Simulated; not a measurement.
The cost of calculations on Si2H7O2F3

Si2H7O2F3 has 14 atoms, and is taken here as neutral and with spin multiplicity 1. A run at the CCSD(T)/def2-TZVPP level (337 basis functions) took 17 s, on one NVIDIA H100 GPU and 4 threads of an AMD EPYC 7R13 (Zen 3). Every run below took under a minute.

Neighbour distances: Si–F 1.57 to 1.58 Å, Si–O 1.61 Å, Si–H 1.48 to 1.49 Å, O–H 0.96 Å. No bond of normal length joins SiHOF3, SiH4 and H2O, which come within 2.44 Å. The geometry need not be a minimum. Single points, computed with an electronic-structure code.

Method     Basis                       Energy (hartree)  Correlation energy (hartree)  HOMO–LUMO gap (eV)  Wall time  Hardware                                            Notes
BLYP-D4    def2-TZVPP (337 functions)  −1033.61110       –                             –                   2.3 s      1 × NVIDIA H100 + 4 threads, AMD EPYC 7R13 (Zen 3)
PBE-D4     def2-TZVPP (337 functions)  −1032.90043       –                             –                   4.5 s      1 × NVIDIA H100 + 4 threads, AMD EPYC 7R13 (Zen 3)
B97M-V     def2-TZVPP (337 functions)  −1033.35279       –                             –                   5.5 s      1 × NVIDIA H100 + 4 threads, AMD EPYC 7R13 (Zen 3)
r²SCAN-D4  def2-TZVPP (337 functions)  −1033.40981       –                             –                   3.6 s      1 × NVIDIA H100 + 4 threads, AMD EPYC 7R13 (Zen 3)
HF         STO-3G (50 functions)       −1017.10464       –                             –                   0.25 s     4 threads, AMD EPYC 7R13 (Zen 3)
B3LYP-D4   def2-TZVPP (337 functions)  −1033.72091       –                             –                   4.6 s      1 × NVIDIA H100 + 4 threads, AMD EPYC 7R13 (Zen 3)
PBE0-D4    def2-TZVPP (337 functions)  −1032.96300       –                             9.38                2.6 s      1 × NVIDIA H100 + 4 threads, AMD EPYC 7R13 (Zen 3)
ωB97M-V    def2-TZVPP (337 functions)  −1033.48770       –                             –                   5.5 s      1 × NVIDIA H100 + 4 threads, AMD EPYC 7R13 (Zen 3)
PBE-QIDH   def2-TZVPP (337 functions)  −1032.74567       –                             –                   5.5 s      1 × NVIDIA H100 + 4 threads, AMD EPYC 7R13 (Zen 3)  15 frozen orbitals
MP2        def2-QZVPP (635 functions)  −1032.16634       −1.63923                      –                   8.0 s      1 × NVIDIA H100 + 4 threads, AMD EPYC 7R13 (Zen 3)  15 frozen orbitals
RPA@PBE    def2-TZVPP (337 functions)  −1032.74544       −2.35272                      –                   7.0 s      1 × NVIDIA H100 + 4 threads, AMD EPYC 7R13 (Zen 3)  15 frozen orbitals
CCSD(T)    def2-TZVPP (337 functions)  −1032.07362       −1.58792                      –                   17 s       1 × NVIDIA H100 + 4 threads, AMD EPYC 7R13 (Zen 3)  15 frozen orbitals

No ratio to PBE-D4/def2-TZVPP is drawn for the higher levels, because of different settings or a GPU on a shared host.

The CCSD(T)/def2-TZVPP run was launched with:
    dft run in.yaml --threads 4 --pin off --events-out ev --progress --plain --max-ram 66560MiB --backend cuda --devices 0, --max-vram 37GiB

Times are wall-clock times, each measured once on a host shared with other jobs, which makes it rough. Other jobs may have used the GPU too. The program was a development build of December 2026, and later builds may differ in speed. Unless noted, its times include a search for a lower state from other starts. The results hold for the settings shown, and need not be converged.
